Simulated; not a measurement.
How long does CCSD(T) take for C5H5BClN?

C5H5BClN (SMILES Bc1ccnc(Cl)c1) has 13 atoms, and is taken here as neutral and with spin multiplicity 1. A run at the CCSD(T)/def2-SVP level (141 basis functions) finished in 15 s, on 2 threads of an Intel Xeon 6975P-C (Granite Rapids).

Neighbour distances include: C–Cl 1.75 Å, C–N 1.32 to 1.34 Å, C–C 1.39 to 1.41 Å, B–C 1.55 Å. Single points, run with an electronic-structure code. Each run used 2 threads of an Intel Xeon 6975P-C (Granite Rapids).

Method   Basis                       Energy (hartree)  Correlation energy (hartree)  Wall time  Notes
MP2      def2-TZVPP (329 functions)  −732.23167        −1.26030                      10 s       12 frozen orbitals
CCSD(T)  def2-SVP (141 functions)    −731.62265        −1.10966                      15 s       12 frozen orbitals

No cost ratio is given, since the runs differ in settings.

Another geometry was used too. Neighbour distances include: C–Cl 1.72 Å, C–N 1.32 Å, C–C 1.38 to 1.40 Å, B–C 1.55 Å. Single point, computed with an electronic-structure code. Settings: def2-SVP (141 functions); no search from other starts. r²SCAN-D4 took 1.6 s on 2 threads of an Intel Xeon 6975P-C (Granite Rapids). Result: energy −732.78092 hartree, HOMO–LUMO gap 3.35 eV.

The CCSD(T)/def2-SVP run was launched with:
    dft run input.yaml --threads 2 --pin off --max-ram 5220MiB --events-out events.jsonl --progress --plain --runs-dir runs

Times are wall-clock times, each measured once on a shared host, where other jobs can slow it. The times of the program are those of a development build of December 2026. Unless noted, its times include a search for a lower state from other starts. The results hold for the settings shown, and need not be converged.
